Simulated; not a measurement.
How long does HSE06 take for SrSi11N15?

The system is a supercell of composition SrSi11N15 with a charge of −1 per cell. A run at the HSE06 level (27 atoms, 1×1×1 shifted k mesh) took 8.8 s, on 8 threads of an Arm Neoverse V2, building on an earlier run.

Cell: 27 atoms, edges of 7.663, 7.663 and 5.852 Å, angles of 90°, 90° and 120°, 11.02 Å³ per atom. Single points with forces, run with an electronic-structure code. Settings: a 1×1×1 shifted k mesh; no spin polarisation. Each run used 8 threads of an Arm Neoverse V2.

Method  Basis                         Gap (eV)  Largest force (eV/Å)  Wall time  Notes
PBE     PAW (an earlier set), 550 eV  2.29      0.032                 2.0 s
r²SCAN  PAW (an earlier set), 500 eV  2.58      0.380                 2.7 s
HSE06   PAW (an earlier set), 420 eV  3.39      0.360                 8.8 s      started from an earlier run; also populations and analysis of states

No ratio to PBE is drawn for r²SCAN or HSE06, since the runs differ in settings.

The HSE06 run was launched with:
    dft run input.yaml --threads 8 --pin off --max-ram 19783MiB --backend cpu --events-out ev --progress --plain --runs-dir out

Each time is the wall time of a single run on a shared host, where other jobs can slow it. The program was a development build of December 2026, and later builds may differ in speed. Gaps lie between the cell's highest filled and lowest empty level on the k mesh. The 1×1×1 mesh is coarse, and a denser one would cost more. Results belong to these settings; their convergence is not shown here.
